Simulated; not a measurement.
# What PBE and CCSD(T) cost for NaBHF

NaBHF has 4 atoms, and is taken here as neutral and with spin multiplicity 1. A run at the CCSD(T)/def2-TZVPP level (108 basis functions) finished in 3.6 s, on 2 threads of an Arm Neoverse V1.

Neighbour distances: Na–B 2.53 Å, B–F 1.34 Å, B–H 1.23 Å. Single points, computed with an electronic-structure code. Settings: def2-TZVPP (108 functions). Each one ran with 2 threads of an Arm Neoverse V1.

| Method | Energy (hartree) | Correlation energy (hartree) | HOMO–LUMO gap (eV) | Wall time | Notes |
| --- | --- | --- | --- | --- | --- |
| PBE-D4 | −287.37855 | – | – | 1.2 s |  |
| r²SCAN-D4 | −287.53668 | – | – | 2.4 s |  |
| B3LYP-D4 | −287.65584 | – | – | 1.4 s |  |
| PBE0-D4 | −287.39491 | – | 3.22 | 1.4 s |  |
| ωB97M-V | −287.57688 | – | – | 4.6 s |  |
| CCSD(T) | −287.15905 | −0.55846 | – | 3.6 s | 3 frozen orbitals |

At the same numerical settings on the same kind of machine, r²SCAN-D4 took about 1.9 times as long as PBE-D4, ωB97M-V about 3.7 times and CCSD(T) about 2.8 times.

The CCSD(T) run was launched with `dft run in.yaml --threads 2 --pin off --events-out ev --progress --plain --max-ram 4352MiB`.

Times are wall-clock times, each measured once on a shared host, where other jobs can slow it. The program was a development build of December 2026, and later builds may differ in speed. Unless noted, its times include a search for a lower state from other starts. The results hold for the settings shown, and need not be converged.
